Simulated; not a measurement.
# Timings for C4H10OSi: revPBE and PBE0

C4H10OSi (SMILES C=CO[SiH](C)C) has 16 atoms, and is taken here as neutral and with spin multiplicity 1. A geometry optimisation at the PBE0/STO-3G level (44 basis functions) finished in 42 s, on 1 thread of an Intel Xeon Platinum 8259CL (Cascade Lake).

Neighbour distances at the start include: Si–O 1.70 Å, Si–C 1.80 to 1.93 Å, C–O 1.35 Å, C–C 1.35 Å. Geometry optimisations, computed with an electronic-structure code.

| Method | Basis | Energy (hartree) | Dipole (D) | Wall time | Hardware | Notes |
| --- | --- | --- | --- | --- | --- | --- |
| revPBE | def2-SVP (138 functions) | −522.79261 | 1.27 | 28 s | 2 threads, Arm Neoverse V1 |  |
| PBE0 | STO-3G (44 functions) | −516.53432 | 1.34 | 42 s | 1 thread, Intel Xeon Platinum 8259CL (Cascade Lake) | no search from other starts |

No cost ratio is given, since the runs differ in hardware and settings.

The PBE0/STO-3G run was launched with `dft run input.yaml --threads 1 --pin off --max-ram 2048MiB --backend cpu --events-out ev --progress --plain --runs-dir out`.

Each time is the wall time of a single run on a host shared with other jobs, which makes it rough. The times of the program are those of a development build of December 2026. Unless noted, its times include a search for a lower state from other starts. The results hold for the settings shown, and need not be converged.
